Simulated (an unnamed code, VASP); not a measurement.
# Timings for LuTl2N3: r²SCAN

The system is a crystal of composition LuTl2N3. A relaxation of cell and atoms at the r²SCAN+rVV10 level (6 atoms, 8×8×8 k mesh) took 1.8 min in the unnamed code, on 2 threads of an AMD EPYC 7R13 (Zen 3).

Starting cell: 6 atoms, space group Immm, edges of 5.839 Å, angles of 146°, 130.5° and 61.5°, 13.98 Å³ per atom. Relaxation of cell and atoms, computed with the unnamed code. Settings: plane waves to 500 eV with PAW; an 8×8×8 k mesh; no spin polarisation. r²SCAN+rVV10 took 1.8 min on 2 threads of an AMD EPYC 7R13 (Zen 3). Result: relaxed volume 14.00 Å³/atom, no gap.

The cell is the same as at the start above. Single point with forces, stress and fields on a grid, computed with VASP 6.6.1. Settings: plane waves to 600 eV with PAW (Lu, N, Tl_d); an 8×8×8 k mesh; no spin polarisation; PBEsol. Result: no gap, pressure 0.3 GPa, largest force 0.025 eV/Å.

The r²SCAN+rVV10 run was launched with `dft run input.yaml --threads 2 --pin off --max-ram 29491MiB --backend cpu --events-out ev --progress --plain --runs-dir out`.

Each time is the wall time of a single run on a host shared with other jobs, which makes it rough. The times of the unnamed code are those of a development build of December 2026. The results hold for the settings shown, and need not be converged.
